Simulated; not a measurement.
How long does PBE0 take for C2H8AlN?

C2H8AlN has 12 atoms, and is taken here with a charge of +1 and with spin multiplicity 2. A run at the PBE0-D4/def2-TZVP level (178 basis functions) finished in 3.1 s, on 4 threads of an Arm Neoverse V1, building on an earlier run. Every run below took under ten seconds.

Neighbour distances: Al–N 1.79 Å, C–N 1.44 Å, Al–H 1.59 Å, C–H 1.10 to 1.11 Å. Single points, run with an electronic-structure code. Settings: def2-TZVP (178 functions); unrestricted; no search from other starts; started from an earlier run. Each run used 4 threads of an Arm Neoverse V1.

Method     Energy (hartree)  Wall time
PBE-D4     −377.64023        3.0 s
r²SCAN-D4  −377.85068        6.0 s
PBE0-D4    −377.68288        3.1 s

No ratio to PBE-D4 is drawn for r²SCAN-D4 or PBE0-D4, because of a start from an earlier run.

The PBE0-D4 run was launched with:
    dft run in.yaml --threads 4 --pin off --events-out ev --progress --plain --max-ram 3916MiB

Each time is the wall time of a single run on a host shared with other jobs, which makes it rough. The times of the program are those of a development build of December 2026. Results belong to these settings; their convergence is not shown here.
